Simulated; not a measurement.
# Timings for KCu4I: PBE and r²SCAN

The system is a crystal of composition KCu4I. A run at the r²SCAN level (6 atoms, 6×6×4 k mesh) needed 55 s, on 1 thread of an Arm Neoverse V1. Every run below took under five minutes.

Cell: 6 atoms, space group P6mm, edges of 4.852, 4.852 and 8.981 Å, angles of 90°, 90° and 120°, 30.52 Å³ per atom. Single points with forces and stress, run with an electronic-structure code. Settings: a 6×6×4 k mesh; no spin polarisation. Each one ran with 1 thread of an Arm Neoverse V1.

| Method | Basis | Gap (eV) | Pressure (GPa) | Largest force (eV/Å) | Wall time | Notes |
| --- | --- | --- | --- | --- | --- | --- |
| PBE | PAW, 420 eV | none | 0.0 | 0.004 | 3.2 min | also bands on a path, DOS, Bader charges, populations and fields on a grid |
| r²SCAN | PAW, 500 eV | none | −1.5 | 0.128 | 55 s |  |

No ratio is drawn from the two times, since the runs differ in settings.

The r²SCAN run was launched with `dft run input.yaml --threads 1 --pin off --max-ram 2560MiB --backend cpu --events-out ev --progress --plain --runs-dir out`.

Each time is the wall time of a single run on a shared host, where other jobs can slow it. The times of the program are those of a development build of December 2026. Results belong to these settings; their convergence is not shown here.
